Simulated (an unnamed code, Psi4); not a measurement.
# What CCSD(T) cost for WSOCl2

WSOCl2 (SMILES [O]=[W](=[S])([Cl])[Cl]) has 5 atoms, and is taken here as neutral and with spin multiplicity 1. A run at the CCSD(T)/def2-TZVPP level (213 basis functions) finished in 94 s in the unnamed code, on 4 threads of an Intel Xeon at 2.5 GHz.

Neighbour distances: W–Cl 2.25 Å, W–S 2.12 Å, W–O 1.69 Å. Single points, computed with the unnamed code. Settings: core potential. Each one ran with 4 threads of an Intel Xeon at 2.5 GHz.

| Method | Basis | Energy (hartree) | Correlation energy (hartree) | HOMO–LUMO gap (eV) | Dipole (D) | Wall time | Notes |
| --- | --- | --- | --- | --- | --- | --- | --- |
| LDA | def2-TZVPP (213 functions) | −1456.27586 | – | 2.79 | – | 6.5 s |  |
| BLYP-D4 | def2-TZVPP (213 functions) | −1461.23126 | – | 2.81 | – | 11 s |  |
| B97M-V | def2-TZVPP (213 functions) | −1460.86439 | – | 3.25 | – | 23 s |  |
| r²SCAN-D4 | def2-TZVPP (213 functions) | −1461.15182 | – | 3.17 | 1.44 | 22 s | also forces |
| HSE06-D4 | def2-TZVPP (213 functions) | −1460.66788 | – | 3.97 | – | 10 s |  |
| PBE0-D4 | def2-TZVPP (213 functions) | −1460.69367 | – | 4.74 | – | 12 s |  |
| r²SCANh-D4 | def2-TZVPP (213 functions) | −1461.10845 | – | 3.88 | – | 17 s |  |
| B2PLYP | def2-TZVPP (213 functions) | −1460.68681 | – | – | – | 16 s | 16 frozen orbitals |
| MP2 | def2-QZVPP (348 functions) | −1459.52253 | −1.44623 | – | – | 44 s | 16 frozen orbitals |
| RPA@PBE | def2-TZVPP (213 functions) | −1459.85509 | −1.90513 | – | – | 12 s | 16 frozen orbitals |
| CCSD(T) | def2-TZVPP (213 functions) | −1459.39026 | −1.35518 | – | – | 94 s | 16 frozen orbitals |

At the same numerical settings on the same kind of machine, B2PLYP/def2-TZVPP took about 1.6 times as long as HSE06-D4/def2-TZVPP, RPA@PBE/def2-TZVPP about 1.2 times and CCSD(T)/def2-TZVPP about 9.4 times. No ratio to HSE06-D4/def2-TZVPP is drawn for MP2/def2-QZVPP, since the runs differ in settings.

Neighbour distances: W–Cl 2.25 Å, W–S 2.12 Å, W–O 1.69 Å. Single points, run with Psi4 1.11. Settings: density fitting; core potential. Each run used 2 threads of an AMD EPYC 7R43 (Zen 3).

| Method | Basis | Energy (hartree) | Correlation energy (hartree) | HOMO–LUMO gap (eV) | Dipole (D) | Notes |
| --- | --- | --- | --- | --- | --- | --- |
| PBE-D4 | def2-TZVPP (213 functions) | −1460.67023 | – | 2.84 | 1.40 |  |
| r²SCAN-D4 | def2-TZVPP (213 functions) | −1461.15189 | – | 3.16 | 1.44 |  |
| B3LYP-D4 | def2-TZVPP (213 functions) | −1461.29741 | – | 4.32 | 1.46 |  |
| MP2 | def2-QZVPP (348 functions) | −1459.52185 | −1.44565 | – | – | 16 frozen orbitals; density fitting for correlation |
| CCSD(T) | def2-TZVPP (213 functions) | −1459.39151 | −1.35650 | – | – | 16 frozen orbitals; density fitting for correlation |

No ratio to PBE-D4/def2-TZVPP is drawn for the higher levels, since the runs differ in settings.

The CCSD(T)/def2-TZVPP (unnamed code) run was launched with `dft run in.yaml --threads 4 --pin off --events-out ev --progress --plain --max-ram 10444MiB`.

Each time is the wall time of a single run on a host shared with other jobs, which makes it rough. The unnamed code was a development build of December 2026, and later builds may differ in speed. Unless noted, its times include a search for a lower state from other starts. The results hold for the settings shown, and need not be converged.
